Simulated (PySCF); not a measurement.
# C6H7NOSi: results and run times by method

C6H7NOSi (SMILES O=C[SiH2]c1ccncc1) has 16 atoms, and is taken here as neutral and with spin multiplicity 1. An NMR calculation at the PBE0/6-31G level (99 basis functions) took 12 s in PySCF, on 1 thread of an Intel Xeon Platinum 8375C (Ice Lake).

Neighbour distances include: Si–C 1.89 to 1.92 Å, C–O 1.21 Å, C–N 1.32 Å, C–C 1.39 Å. NMR calculations, computed with PySCF 2.14.0 (with in-house routines). Settings: density fitting. Each one ran with 1 thread of an Intel Xeon Platinum 8375C (Ice Lake).

| Method | Basis | Mean C shielding (ppm) | Mean H shielding (ppm) | HOMO–LUMO gap (eV) | Wall time | Notes |
| --- | --- | --- | --- | --- | --- | --- |
| B97-D | pcSseg-1 (195 functions) | 27.4 | 24.06 | 2.80 | 42 s |  |
| PBE0 | 6-31G (99 functions) | 48.2 | 24.64 | 5.37 | 12 s | continuum solvent, dimethylsulfoxide |

No cost ratio is given, since the runs differ in settings.

Each time is the wall time of a single run on a shared host, where other jobs can slow it. Results belong to these settings; their convergence is not shown here.
